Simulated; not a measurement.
# How long does CCSD(T) take for C3H10AlO?

C3H10AlO (SMILES CC[OH+][AlH][CH3]) has 15 atoms, and is taken here with a charge of +1 and with spin multiplicity 1. A run at the CCSD(T)/def2-SVP level (124 basis functions) finished in 17 s, on 2 threads of an Arm Neoverse V1. Every run below took under a minute.

Neighbour distances include: Al–O 1.88 Å, Al–C 1.93 Å, C–O 1.51 Å, C–C 1.51 Å. Single points, run with an electronic-structure code. Each run used 2 threads of an Arm Neoverse V1.

| Method | Basis | Energy (hartree) | Correlation energy (hartree) | Wall time | Notes |
| --- | --- | --- | --- | --- | --- |
| MP2 | def2-TZVPP (306 functions) | −436.94469 | −0.84023 | 9.0 s | 9 frozen orbitals |
| CCSD(T) | def2-SVP (124 functions) | −436.55860 | −0.76091 | 17 s | 9 frozen orbitals |

No ratio is drawn from the two times, since the runs differ in settings.

Another geometry was used too. Neighbour distances include: Al–O 1.83 Å, Al–C 1.95 Å, C–O 1.46 Å, C–C 1.51 Å. Single point, computed with an electronic-structure code. Settings: def2-SVP (124 functions); no search from other starts. r²SCAN-D4 took 2.5 s on 2 threads of an Arm Neoverse V1. Result: energy −437.40151 hartree.

The CCSD(T)/def2-SVP run was launched with `dft run input.yaml --threads 2 --pin off --max-ram 4350MiB --events-out events.jsonl --progress --plain --runs-dir runs`.

Each time is the wall time of a single run on a shared host, where other jobs can slow it. The times of the program are those of a development build of December 2026. Unless noted, its times include a search for a lower state from other starts. The results hold for the settings shown, and need not be converged.
